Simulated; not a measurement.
# B2Sn2SiN2 at 2 levels of theory: results, times and hardware

The system is a crystal of composition B2Sn2SiN2. A run at the r²SCAN level (7 atoms, 6×12×6 k mesh) finished in 3.7 min, on 1 thread of an Intel Xeon at 2.5 GHz (Skylake/Cascade Lake).

Cell: 7 atoms, space group Pm, edges of 6.283, 2.798 and 7.095 Å, angles of 90°, 102.1° and 90°, 17.43 Å³ per atom. Single points with forces and stress, run with an electronic-structure code. Settings: a 6×12×6 k mesh; no spin polarisation. Each run used 1 thread of an Intel Xeon at 2.5 GHz (Skylake/Cascade Lake).
- PBE (plane waves to 420 eV with PAW; also bands on a path, DOS, Bader charges, populations and fields on a grid): 10 min; no gap, pressure 0.0 GPa, largest force 0.008 eV/Å
- r²SCAN (plane waves to 500 eV with PAW): 3.7 min; no gap, pressure −2.0 GPa, largest force 0.369 eV/Å

No cost ratio is given, since the runs differ in settings.

The r²SCAN run was launched with `dft run input.yaml --threads 1 --pin off --max-ram 2560MiB --backend cpu --events-out ev --progress --plain --runs-dir out`.

Times are wall-clock times, each measured once on a shared host, where other jobs can slow it. The program was a development build of December 2026, and later builds may differ in speed. Results belong to these settings; their convergence is not shown here.
